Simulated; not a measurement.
# The cost of calculations on Si3H4F2

Si3H4F2 (SMILES F[Si][SiH2][SiH2]F) has 9 atoms, and is taken here as neutral and with spin multiplicity 1. A run at the CCSD(T)/def2-SVP level (102 basis functions) finished in 7.5 s, on 2 threads of an AMD EPYC 7R43 (Zen 3). Every run below took under a minute.

Neighbour distances: Si–Si 2.34 to 2.46 Å, Si–F 1.64 to 1.65 Å, Si–H 1.49 to 1.50 Å. Single points, run with an electronic-structure code. Hardware for each run: 2 threads of an AMD EPYC 7R43 (Zen 3).

| Method | Basis | Energy (hartree) | Correlation energy (hartree) | HOMO–LUMO gap (eV) | Dipole (D) | Wall time | Notes |
| --- | --- | --- | --- | --- | --- | --- | --- |
| PBE0 | def2-TZVPD (245 functions) | −1070.18832 | – | 3.36 | 2.09 | 14 s | also forces |
| MP2 | def2-TZVPP (244 functions) | −1069.02715 | −0.83887 | – | – | 7.8 s | 17 frozen orbitals |
| CCSD(T) | def2-SVP (102 functions) | −1068.32650 | −0.71098 | – | – | 7.5 s | 17 frozen orbitals |

No ratio to PBE0/def2-TZVPD is drawn for MP2/def2-TZVPP or CCSD(T)/def2-SVP, since the runs differ in settings.

Another geometry was used too. Neighbour distances: Si–Si 2.30 to 2.31 Å, Si–F 1.63 to 1.65 Å, Si–H 1.46 to 1.49 Å. Single point, run with an electronic-structure code. Settings: def2-SVP (102 functions); no search from other starts. r²SCAN-D4 took 2.4 s on 2 threads of an AMD EPYC 7R43 (Zen 3). Result: energy −1070.00520 hartree, HOMO–LUMO gap 1.99 eV.

The CCSD(T)/def2-SVP run was launched with `dft run input.yaml --threads 2 --pin off --max-ram 4350MiB --events-out events.jsonl --progress --plain --runs-dir runs`.

Each time is the wall time of a single run on a host shared with other jobs, which makes it rough. The times of the program are those of a development build of December 2026. Unless noted, its times include a search for a lower state from other starts. Results belong to these settings; their convergence is not shown here.
